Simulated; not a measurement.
# CBP at 10 levels of theory: results, times and hardware

CBP has 3 atoms, and is taken here as neutral and with spin multiplicity 1. A run at the CCSD(T)/def2-QZVPP level (184 basis functions) needed 28 s, on 1 thread of an Arm Neoverse V2. Every run below took under five minutes.

Neighbour distances: C–P 1.55 Å, B–C 1.53 Å. Single points, run with an electronic-structure code. Settings: def2-QZVPP (184 functions). Hardware for each run: 1 thread of an Arm Neoverse V2.

| Method | Energy (hartree) | Correlation energy (hartree) | Wall time | Notes |
| --- | --- | --- | --- | --- |
| BLYP | −404.17285 | – | 34 s | unrestricted |
| PBE | −403.93186 | – | 27 s | unrestricted |
| B97M-V | −404.10518 | – | 1.9 min | unrestricted |
| r²SCAN | −404.10808 | – | 64 s | unrestricted |
| HF | −403.18368 | – | 22 s | unrestricted |
| B3LYP | −404.20250 | – | 27 s | unrestricted |
| PBE0 | −403.95716 | – | 25 s | unrestricted |
| ωB97M-V | −404.14143 | – | 43 s | unrestricted |
| B2PLYP | −404.00894 | – | 31 s | 7 frozen orbitals; unrestricted |
| CCSD(T) | −403.59302 | −0.42004 | 28 s | 7 frozen orbitals |

No ratio to PBE is drawn for the higher levels, because of different settings or searches for a lower state. ⟨S²⟩ of the unrestricted determinant reaches 0.98, against 0.00 for a pure spin state.

The CCSD(T) run was launched with `dft run in.yaml --threads 1 --pin off --events-out ev --progress --plain --max-ram 2393MiB`.

Times are wall-clock times, each measured once on a shared host, where other jobs can slow it. The times of the program are those of a development build of December 2026. Unless noted, its times include a search for a lower state from other starts. Results belong to these settings; their convergence is not shown here.
